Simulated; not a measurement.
# What PBE and r²SCAN cost for ReF3

The system is a crystal of composition ReF3. A run at the r²SCAN level (4 atoms, 10×10×10 k mesh) took 16 s, on 2 threads of an Arm Neoverse V2. Every run below took under a minute.

Cell: 4 atoms, space group Pm-3m, edges of 4.073 Å, angles of 90°, 16.89 Å³ per atom. Single points with forces, stress and populations, computed with an electronic-structure code. Settings: a 10×10×10 k mesh; spin-polarised. Hardware for each run: 2 threads of an Arm Neoverse V2.
- PBE (plane waves to 420 eV with PAW): 5.9 s; no gap, pressure 0.0 GPa, net moment 2.00 μB
- r²SCAN (plane waves to 500 eV with PAW; also fields on a grid): 16 s; no gap, pressure −2.8 GPa, net moment 2.00 μB

No cost ratio is given, since the runs differ in settings.

The r²SCAN run was launched with `dft run input.yaml --threads 2 --pin off --max-ram 2662MiB --backend cpu --events-out ev --progress --plain --runs-dir out`.

Times are wall-clock times, each measured once on a host shared with other jobs, which makes it rough. The program was a development build of December 2026, and later builds may differ in speed. With spin, its times can include a search for a lower state. The results hold for the settings shown, and need not be converged.
